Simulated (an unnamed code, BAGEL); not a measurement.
# Timings for Si2H3F3: HF and r²SCANh

Si2H3F3 has 8 atoms, and is taken here with a charge of +1 and with spin multiplicity 2. A run at the r²SCANh-D3(BJ)/x2c-TZVPPall level (219 basis functions) took 10 s in the unnamed code, on 4 threads of an AMD EPYC 7B13 (Zen 3). Every run below took under a minute.

Neighbour distances: Si–Si 2.36 Å, Si–F 1.59 to 1.60 Å, Si–H 1.48 Å. Single point with forces, computed with the unnamed code. Settings: x2c-TZVPPall (219 functions); restricted open-shell. r²SCANh-D3(BJ) took 10 s on 4 threads of an AMD EPYC 7B13 (Zen 3). Result: energy −881.54564 hartree.

Another geometry was used too. Neighbour distances: Si–Si 2.35 Å, Si–F 1.59 to 1.60 Å, Si–H 1.48 to 1.49 Å. Single point, computed with BAGEL 1.2.2. Settings: cc-pVDZ (93 functions); unrestricted; density fitting with qzvpp-jkfit. HF took 6.6 s on 1 thread of an Arm Neoverse V1. Result: energy −877.69615 hartree.

The r²SCANh-D3(BJ)/x2c-TZVPPall run was launched with `dft run in.yaml --threads 4 --pin off --events-out ev --progress --plain --max-ram 10444MiB`.

Each time is the wall time of a single run on a shared host, where other jobs can slow it. The times of the unnamed code are those of a development build of December 2026. Unless noted, its times include a search for a lower state from other starts. The results hold for the settings shown, and need not be converged.
